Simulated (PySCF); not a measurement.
C2H8FOPSi2: results and run times by method

C2H8FOPSi2 (SMILES F[SiH]1CC[SiH](P)O1) has 15 atoms, and is taken here as neutral and with spin multiplicity 1. An NMR calculation at the PBE0/pcSseg-1 level (180 basis functions) finished in 13 s in PySCF, on 1 thread of an AMD EPYC 9R45 (Zen 5). Every run below took under a minute.

Neighbour distances include: Si–P 2.23 Å, Si–F 1.61 Å, Si–O 1.62 to 1.64 Å, Si–C 1.90 to 1.91 Å. NMR calculations with field gradients, computed with PySCF 2.14.0 (with in-house routines). Settings: density fitting. Each run used 1 thread of an AMD EPYC 9R45 (Zen 5).

Method   Basis                     Mean C shielding (ppm)  Mean H shielding (ppm)  HOMO–LUMO gap (eV)  Wall time
PBE0     pcSseg-1 (180 functions)  174.0                   29.50                   7.84                13 s
ωB97X-D  cc-pVDZ (150 functions)   186.3                   29.82                   11.54               14 s

No cost ratio is given, since the runs differ in settings.

Each time is the wall time of a single run on a host shared with other jobs, which makes it rough. The results hold for the settings shown, and need not be converged.
